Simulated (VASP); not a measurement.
The cost of calculations on Sn3As2

The system is a crystal of composition Sn3As2. A run at the r²SCAN level (5 atoms, 8×8×4 k mesh) finished in 11 min in VASP, with 1 MPI rank on an AMD EPYC (Zen 5).

Cell: 5 atoms, space group P-4m2, edges of 4.263, 4.263 and 7.529 Å, angles of 90°, 27.37 Å³ per atom. Single points with forces and stress, computed with VASP 6.6.1. Settings: an 8×8×4 k mesh; no spin polarisation.

Method  Basis                   Gap (eV)  Pressure (GPa)  Largest force (eV/Å)  Wall time  Hardware
PBE     PAW (As, Sn_d), 500 eV  none      0.0             0.006                 1.8 min    1 MPI rank, Intel Xeon
r²SCAN  PAW (As, Sn_d), 550 eV  none      −1.4            0.154                 11 min     1 MPI rank, AMD EPYC (Zen 5)

No cost ratio is given, since the runs differ in hardware and settings. The time of r²SCAN includes a first step with PBE, which took 2.4 min.

Each step of the r²SCAN run was launched with:
    mpirun -np 1 vasp_std > vasp.out

Times are wall-clock times, each measured once on a host shared with other jobs, which makes it rough. The results hold for the settings shown, and need not be converged.
